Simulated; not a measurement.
How long does CCSD(T) take for GeSiH4BrCl?

GeSiH4BrCl (SMILES [Cl][GeH2][SiH2]Br) has 8 atoms, and is taken here as neutral and with spin multiplicity 1. A run at the CCSD(T)/def2-SVP level (120 basis functions) finished in 40 s, on 2 threads of an AMD EPYC (Zen 3). Every run below took under a minute.

Neighbour distances include: Si–Br 2.25 Å, Ge–Cl 2.20 Å, Ge–Si 2.39 Å, Ge–H 1.55 Å. Single points, computed with an electronic-structure code. Each run used 2 threads of an AMD EPYC (Zen 3).

Method   Basis                       Energy (hartree)  Correlation energy (hartree)  Wall time  Notes
MP2      def2-TZVPP (236 functions)  −5399.50475       −0.83970                      21 s       28 frozen orbitals
CCSD(T)  def2-SVP (120 functions)    −5398.56165       −0.74147                      40 s       28 frozen orbitals

No cost ratio is given, since the runs differ in settings.

Another geometry was used too. Neighbour distances include: Si–Br 2.21 Å, Ge–Cl 2.11 Å, Ge–Si 2.35 Å, Ge–H 1.52 Å. Single point, run with an electronic-structure code. Settings: def2-SVP (120 functions); no search from other starts. r²SCAN-D4 took 5.1 s on 2 threads of an AMD EPYC (Zen 3). Result: energy −5402.46016 hartree, HOMO–LUMO gap 5.57 eV.

The CCSD(T)/def2-SVP run was launched with:
    dft run input.yaml --threads 2 --pin off --max-ram 5220MiB --events-out events.jsonl --progress --plain --runs-dir runs

Times are wall-clock times, each measured once on a shared host, where other jobs can slow it. The program was a development build of December 2026, and later builds may differ in speed. Unless noted, its times include a search for a lower state from other starts. Results belong to these settings; their convergence is not shown here.
